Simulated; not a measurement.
The cost of calculations on GaH3O2ClF

GaH3O2ClF has 8 atoms, and is taken here as neutral and with spin multiplicity 1. A run at the CCSD(T)/def2-TZVPP level (225 basis functions) needed 20 s, on 8 threads of an Intel Xeon 6975P-C (Granite Rapids). Every run below took under a minute.

Neighbour distances: Ga–Cl 2.19 Å, Ga–O 1.77 Å, F–H 0.94 Å, O–H 0.96 Å. No bond of normal length joins GaH2O2Cl and HF, which come within 2.27 Å. The geometry need not be a minimum. Single points, computed with an electronic-structure code. Hardware for each run: 8 threads of an Intel Xeon 6975P-C (Granite Rapids).

Method     Basis                       Energy (hartree)  Correlation energy (hartree)  HOMO–LUMO gap (eV)  Wall time  Notes
BLYP-D4    def2-TZVPP (225 functions)  −2637.45900       –                             –                   0.65 s
PBE-D4     def2-TZVPP (225 functions)  −2636.68566       –                             –                   0.65 s
B97M-V     def2-TZVPP (225 functions)  −2636.83847       –                             –                   2.2 s
r²SCAN-D4  def2-TZVPP (225 functions)  −2637.26413       –                             –                   1.1 s
HF         STO-3G (45 functions)       −2603.00873       –                             –                   0.10 s
B3LYP-D4   def2-TZVPP (225 functions)  −2637.48768       –                             –                   0.90 s
PBE0-D4    def2-TZVPP (225 functions)  −2636.75822       –                             8.18                1.2 s
ωB97M-V    def2-TZVPP (225 functions)  −2637.21915       –                             –                   2.1 s
PBE-QIDH   def2-TZVPP (225 functions)  −2636.31040       –                             –                   1.6 s      17 frozen orbitals
MP2        def2-QZVPP (420 functions)  −2635.48984       −1.50298                      –                   6.0 s      17 frozen orbitals
RPA@PBE    def2-TZVPP (225 functions)  −2635.61414       −1.77460                      –                   1.8 s      17 frozen orbitals
CCSD(T)    def2-TZVPP (225 functions)  −2635.14646       −1.22480                      –                   20 s       17 frozen orbitals

On like hardware and at like settings, PBE-QIDH/def2-TZVPP took about 0.70 times as long as B97M-V/def2-TZVPP, RPA@PBE/def2-TZVPP about 0.81 times and CCSD(T)/def2-TZVPP about 8.8 times. A ratio under one can come from fewer iterations or a quieter host. No ratio to B97M-V/def2-TZVPP is drawn for B3LYP-D4/def2-TZVPP or MP2/def2-QZVPP, because of different settings or a very short run.

The CCSD(T)/def2-TZVPP run was launched with:
    dft run in.yaml --threads 8 --pin off --events-out ev --progress --plain --max-ram 19148MiB

Times are wall-clock times, each measured once on a shared host, where other jobs can slow it. The program was a development build of December 2026, and later builds may differ in speed. Unless noted, its times include a search for a lower state from other starts. The results hold for the settings shown, and need not be converged.
